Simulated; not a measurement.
# How long does CCSD(T) take for CH3GeO?

CH3GeO has 6 atoms, and is taken here with a charge of +1 and with spin multiplicity 1. A run at the CCSD(T)/def2-TZVPP level (152 basis functions) finished in 17 s, on 2 threads of an AMD EPYC 9R14 (Zen 4). Every run below took under a minute.

Neighbour distances: Ge–O 1.95 Å, C–O 1.22 Å, Ge–H 1.58 Å, C–H 1.10 Å. Single points, run with an electronic-structure code. Settings: def2-TZVPP (152 functions). Each run used 2 threads of an AMD EPYC 9R14 (Zen 4).

| Method | Energy (hartree) | Correlation energy (hartree) | HOMO–LUMO gap (eV) | Wall time | Notes |
| --- | --- | --- | --- | --- | --- |
| PBE-D4 | −2191.41902 | – | – | 0.90 s |  |
| r²SCAN-D4 | −2191.78310 | – | – | 1.6 s |  |
| B3LYP-D4 | −2191.91950 | – | – | 1.2 s |  |
| PBE0-D4 | −2191.46806 | – | 4.88 | 1.2 s |  |
| ωB97M-V | −2191.70581 | – | – | 3.5 s |  |
| CCSD(T) | −2190.24418 | −0.63862 | – | 17 s | 11 frozen orbitals |

With matching settings and hardware, ωB97M-V took about 2.1 times as long as r²SCAN-D4, and CCSD(T) about 10 times.

The CCSD(T) run was launched with `dft run in.yaml --threads 2 --pin off --events-out ev --progress --plain --max-ram 4352MiB`.

Each time is the wall time of a single run on a shared host, where other jobs can slow it. The program was a development build of December 2026, and later builds may differ in speed. Unless noted, its times include a search for a lower state from other starts. Results belong to these settings; their convergence is not shown here.
